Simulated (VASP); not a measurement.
LiCa3: results and run times by method

The system is a crystal of composition LiCa3. A run at the r²SCAN level (4 atoms, 8×8×8 k mesh) needed 40 min in VASP, with 1 MPI rank on an AMD EPYC (Zen 5).

Cell: 4 atoms, space group I4/mmm, edges of 6.665 Å, angles of 134.1°, 134.1° and 66.9°, 37.57 Å³ per atom. Single points with forces and stress, computed with VASP 6.6.1. Settings: no spin polarisation.

Method  Basis                       k mesh  Gap (eV)  Pressure (GPa)  Wall time  Hardware
PBEsol  PAW (Ca_sv, Li_sv), 520 eV  6×6×6   none      –               2.6 min    1 MPI rank, Intel Xeon (Emerald Rapids)
r²SCAN  PAW (Ca_sv, Li_sv), 830 eV  8×8×8   none      0.6             40 min     1 MPI rank, AMD EPYC (Zen 5)

No cost ratio is given, since the runs differ in hardware and settings. The time of r²SCAN includes a first step with PBE, which took 8.4 min.

Each step of the r²SCAN run was launched with:
    mpirun -np 1 vasp_std > vasp.out

Times are wall-clock times, each measured once on a shared host, where other jobs can slow it. The results hold for the settings shown, and need not be converged.
